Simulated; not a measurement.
# Cd4S5 at 3 levels of theory: results, times and hardware

Cd4S5 has 9 atoms, and is taken here with a charge of −1 and with spin multiplicity 2. A run at the B2PLYP/def2-SVP level (214 basis functions) took 36 s, on 4 threads of an Arm Neoverse V2, building on an earlier run.

Neighbour distances: Cd–Cd 3.00 to 3.47 Å, Cd–S 2.46 to 2.98 Å, S–S 2.12 to 2.13 Å. Single points, computed with an electronic-structure code. Settings: def2-SVP (214 functions); unrestricted; no search from other starts; core potential. Each run used 4 threads of an Arm Neoverse V2.
- PBE-D4 (started from an earlier run): 10 s; energy −2660.72425 hartree
- PBE0-D4: 21 s; energy −2660.83079 hartree
- B2PLYP (25 frozen orbitals; started from an earlier run): 36 s; energy −2660.06210 hartree

No ratio to PBE-D4 is drawn for PBE0-D4 or B2PLYP, because of different settings or a start from an earlier run.

The B2PLYP run was launched with `dft run in.yaml --threads 4 --pin off --events-out ev --progress --plain --max-ram 4787MiB`.

Times are wall-clock times, each measured once on a host shared with other jobs, which makes it rough. The times of the program are those of a development build of December 2026. The results hold for the settings shown, and need not be converged.
